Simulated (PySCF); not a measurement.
# C2H6B2Cl2O2 at 2 levels of theory: results, times and hardware

C2H6B2Cl2O2 (SMILES COB(OC)B(Cl)Cl) has 14 atoms, and is taken here as neutral and with spin multiplicity 1. An NMR calculation at the PBE0/pcSseg-1 level (180 basis functions) took 29 s in PySCF, on 1 thread of an Intel Xeon Platinum 8488C (Sapphire Rapids).

Neighbour distances include: B–Cl 1.75 to 1.76 Å, C–O 1.40 to 1.41 Å, B–O 1.35 to 1.36 Å, B–B 1.72 Å. NMR calculations, computed with PySCF 2.14.0 (with in-house routines). Settings: pcSseg-1 (180 functions); density fitting. Hardware for each run: 1 thread of an Intel Xeon Platinum 8488C (Sapphire Rapids).

| Method | Mean C shielding (ppm) | Mean H shielding (ppm) | HOMO–LUMO gap (eV) | Wall time | Notes |
| --- | --- | --- | --- | --- | --- |
| CAM-B3LYP | 129.2 | 27.62 | 9.06 | 33 s |  |
| PBE0 | 131.2 | 27.48 | 6.46 | 29 s | continuum solvent, chloroform |

No cost ratio is given, since the runs differ in settings.

Each time is the wall time of a single run on a shared host, where other jobs can slow it. The results hold for the settings shown, and need not be converged.
